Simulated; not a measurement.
# C2H7OSi: results and run times by method

C2H7OSi (SMILES CC[SiH]O) has 11 atoms, and is taken here as neutral and with spin multiplicity 4, which need not be its ground state. A run at the CCSD(T)/cc-pVDZ level (95 basis functions) finished in 3.2 min, on 1 thread of an Arm Neoverse V2. Every run below took under five minutes.

Neighbour distances include: Si–O 1.66 Å, Si–C 1.87 Å, C–C 1.53 Å, Si–H 1.50 Å. Single points, computed with an electronic-structure code. Settings: cc-pVDZ (95 functions); unrestricted. Each one ran with 1 thread of an Arm Neoverse V2.

| Method | Energy (hartree) | Correlation energy (hartree) | Wall time | Notes |
| --- | --- | --- | --- | --- |
| PBE | −444.53327 | – | 22 s |  |
| SVWN5 | −442.40875 | – | 9.9 s |  |
| r²SCAN | −444.76156 | – | 40 s |  |
| HF | −443.34583 | – | 17 s |  |
| B3LYP | −444.88552 | – | 27 s |  |
| PBE0 | −444.56539 | – | 31 s |  |
| MP2 | −443.86899 | −0.52315 | 13 s | 8 frozen orbitals |
| CCSD(T) | −443.95076 | −0.60493 | 3.2 min | 8 frozen orbitals |

No ratio to PBE is drawn for the higher levels, because of different settings or searches for a lower state. MP2 gives 86 % of the correlation energy of CCSD(T). The T1 diagnostic reaches 0.059, so coupled cluster is less dependable here than usual.

The CCSD(T) run was launched with `dft run molecule.yaml --threads 1 --pin off --max-ram 2610MiB --events-out events.jsonl --progress --plain --runs-dir runs`.

Times are wall-clock times, each measured once on a host shared with other jobs, which makes it rough. The times of the program are those of a development build of December 2026. Unless noted, its times include a search for a lower state from other starts. Results belong to these settings; their convergence is not shown here.
